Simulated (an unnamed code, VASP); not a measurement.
Ga15As16: results and run times by method

The system is a supercell of composition Ga15As16 with a charge of −3 per cell. A run at the HSE06 level (31 atoms, 1×1×1 shifted k mesh) finished in VASP, with 1 MPI rank on an Intel Xeon Platinum 8259CL (Cascade Lake).

Cell: 31 atoms, edges of 9.812 Å, angles of 109.5°, 23.46 Å³ per atom. Single points with forces, run with the unnamed code. Settings: no spin polarisation. Each one ran with one NVIDIA H100 GPU and 2 threads of an AMD EPYC 7R13 (Zen 3).

Method  Basis                         k mesh         Gap (eV)  Largest force (eV/Å)  Wall time
LDA     PAW (an earlier set), 420 eV  1×1×1 shifted  1.43      0.245                 8.7 s
PBE     PAW (an earlier set), 420 eV  2×2×2 shifted  1.57      0.152                 11 s
r²SCAN  PAW (an earlier set), 500 eV  1×1×1 shifted  1.89      0.395                 13 s

No ratio to PBE is drawn for r²SCAN, since the runs differ in settings.

Cell: 31 atoms, edges of 9.812 Å, angles of 109.5°, 23.46 Å³ per atom. Its atoms' positions may differ from those above. Single points with forces and stress, run with VASP 6.6.1. Settings: plane waves to 400 eV with PAW (As, Ga_d); no spin polarisation.

Method  k mesh         Largest force (eV/Å)  Hardware                                               Notes
PBE     2×2×2 shifted  0.326                 1 MPI rank, AMD EPYC (Zen 5)                           also fields on a grid
HSE06   1×1×1 shifted  0.403                 1 MPI rank, Intel Xeon Platinum 8259CL (Cascade Lake)  PRECFOCK = Fast

Each step of the HSE06 run was launched with:
    mpirun -np 1 vasp_std > vasp.out

Each time is the wall time of a single run on a shared host, where other jobs can slow it. Other jobs may have used the GPU too. The times of the unnamed code are those of a development build of December 2026. Gaps lie between the cell's highest filled and lowest empty level on the k mesh. The 1×1×1 mesh is coarse, and a denser one would cost more. Results belong to these settings; their convergence is not shown here.
